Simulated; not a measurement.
Timings for C2H2SiSn: HF and r²SCAN

C2H2SiSn (SMILES C#C[Si]#[SnH]) has 6 atoms, and is taken here as neutral and with spin multiplicity 1. A run at the r²SCAN-D4/def2-SVP level (82 basis functions) needed 1.4 s, on 2 threads of an Arm Neoverse V1. Every run below took under ten seconds.

Neighbour distances include: Sn–Si 2.61 Å, Si–C 1.87 Å, C–C 1.21 Å, Sn–H 1.87 Å. Single points, computed with an electronic-structure code. Hardware for each run: 2 threads of an Arm Neoverse V1.

Method     Basis                    Energy (hartree)  Wall time  Notes
r²SCAN-D4  def2-SVP (82 functions)  −580.91932        1.4 s      no search from other starts; core potential
HF         STO-3G (48 functions)    −6324.67971       0.38 s

No cost ratio is given, since the runs differ in settings.

The r²SCAN-D4/def2-SVP run was launched with:
    dft run input.yaml --threads 2 --pin off --max-ram 4350MiB --events-out events.jsonl --progress --plain --runs-dir runs

Each time is the wall time of a single run on a host shared with other jobs, which makes it rough. The times of the program are those of a development build of December 2026. Unless noted, its times include a search for a lower state from other starts. Results belong to these settings; their convergence is not shown here.
